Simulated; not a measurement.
# What HF and r²SCAN cost for C6H6FNO

C6H6FNO (SMILES N#CC1C=COC(F)C1) has 15 atoms, and is taken here as neutral and with spin multiplicity 1. A run at the r²SCAN-D4/def2-SVP level (156 basis functions) finished in 2.6 s, on 4 threads of an Arm Neoverse V1. Every run below took under ten seconds.

Neighbour distances include: C–F 1.36 Å, C–O 1.36 to 1.40 Å, C–N 1.14 Å, C–C 1.33 to 1.53 Å. Single points, run with an electronic-structure code. Each run used 4 threads of an Arm Neoverse V1.
- r²SCAN-D4 (def2-SVP, 156 functions; no search from other starts): 2.6 s; energy −461.43240 hartree
- HF (STO-3G, 51 functions): 0.26 s; energy −453.51468 hartree

No ratio is drawn from the two times, since the runs differ in settings.

The r²SCAN-D4/def2-SVP run was launched with `dft run input.yaml --threads 4 --pin off --max-ram 7830MiB --events-out events.jsonl --progress --plain --runs-dir runs`.

Times are wall-clock times, each measured once on a host shared with other jobs, which makes it rough. The program was a development build of December 2026, and later builds may differ in speed. Unless noted, its times include a search for a lower state from other starts. Results belong to these settings; their convergence is not shown here.
